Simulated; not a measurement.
# How long does PBE0 take for Sr3Te3?

Sr3Te3 has 6 atoms, and is taken here with a charge of +1 and with spin multiplicity 2. A run at the PBE0-D4/def2-TZVP level (249 basis functions) took 96 s, on 4 threads of an Arm Neoverse V1.

Neighbour distances: Sr–Te 3.04 Å, Sr–Sr 4.69 Å. Single points, computed with an electronic-structure code. Settings: def2-TZVP (249 functions); unrestricted; no search from other starts; core potential. Hardware for each run: 4 threads of an Arm Neoverse V1.
- PBE-D4 (started from an earlier run): 17 s; energy −896.30371 hartree
- PBE0-D4: 96 s; energy −896.33792 hartree

No ratio is drawn from the two times, since the runs differ in settings.

The PBE0-D4 run was launched with `dft run in.yaml --threads 4 --pin off --events-out ev --progress --plain --max-ram 4787MiB`.

Times are wall-clock times, each measured once on a shared host, where other jobs can slow it. The times of the program are those of a development build of December 2026. Results belong to these settings; their convergence is not shown here.
